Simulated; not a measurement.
# InBNH2ClF: results and run times by method

InBNH2ClF has 7 atoms, and is taken here as neutral and with spin multiplicity 2. A run at the r²SCAN-D4/def2-SVP level (96 basis functions) finished in 1.6 s, on 2 threads of an Intel Xeon 6975P-C (Granite Rapids).

Neighbour distances include: In–Cl 2.83 Å, In–F 2.14 Å, B–Cl 1.73 Å, B–N 1.36 Å. Single points, run with an electronic-structure code. Settings: unrestricted. Each one ran with 2 threads of an Intel Xeon 6975P-C (Granite Rapids).

| Method | Basis | Energy (hartree) | Wall time | Notes |
| --- | --- | --- | --- | --- |
| r²SCAN-D4 | def2-SVP (96 functions) | −830.73265 | 1.6 s | no search from other starts; core potential |
| HF | STO-3G (53 functions) | −6314.73850 | 1.9 s |  |

No ratio is drawn from the two times, since the runs differ in settings.

The r²SCAN-D4/def2-SVP run was launched with `dft run input.yaml --threads 2 --pin off --max-ram 4350MiB --events-out events.jsonl --progress --plain --runs-dir runs`.

Each time is the wall time of a single run on a shared host, where other jobs can slow it. The program was a development build of December 2026, and later builds may differ in speed. Unless noted, its times include a search for a lower state from other starts. Results belong to these settings; their convergence is not shown here.
